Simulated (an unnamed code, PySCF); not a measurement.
# Timings for C4H7F3Si: r²SCAN, CCSD(T) and more

C4H7F3Si (SMILES FC(F)(F)C1CC[SiH2]1) has 15 atoms, and is taken here as neutral and with spin multiplicity 1. A run at the CCSD(T)/def2-SVP level (151 basis functions) took 52 s in the unnamed code, on 4 threads of an Arm Neoverse V1.

Neighbour distances include: Si–C 1.90 to 1.92 Å, C–F 1.35 to 1.36 Å, C–C 1.50 to 1.57 Å, Si–H 1.49 Å. Single points, computed with the unnamed code. Hardware for each run: 4 threads of an Arm Neoverse V1.
- MP2 (def2-TZVPP, 357 functions; 12 frozen orbitals): 11 s; energy −744.52491 hartree, correlation energy −1.53073 hartree
- CCSD(T) (def2-SVP, 151 functions; 12 frozen orbitals): 52 s; energy −743.63365 hartree, correlation energy −1.28621 hartree

No cost ratio is given, since the runs differ in settings.

Another geometry was used too. Neighbour distances include: Si–C 1.89 to 1.92 Å, C–F 1.34 to 1.35 Å, C–C 1.50 to 1.56 Å, Si–H 1.49 Å. TDDFT calculation with polarisability, computed with PySCF 2.14.0 (with in-house routines). Settings: def2-SVPD (229 functions); density fitting; continuum solvent, benzene; CAM-B3LYP (6 singlets). Result: lowest singlet excitation 7.24 eV, HOMO–LUMO gap 10.66 eV.

Another geometry was used too. Neighbour distances include: Si–C 1.91 to 1.93 Å, C–F 1.35 Å, C–C 1.49 to 1.54 Å, Si–H 1.46 Å. Single point, run with the unnamed code. Settings: def2-SVP (151 functions); no search from other starts. r²SCAN-D4 took 2.4 s on 4 threads of an Arm Neoverse V1. Result: energy −744.97681 hartree.

The CCSD(T)/def2-SVP run was launched with `dft run input.yaml --threads 4 --pin off --max-ram 7830MiB --events-out events.jsonl --progress --plain --runs-dir runs`.

Times are wall-clock times, each measured once on a host shared with other jobs, which makes it rough. The times of the unnamed code are those of a development build of December 2026. Unless noted, its times include a search for a lower state from other starts. Results belong to these settings; their convergence is not shown here.
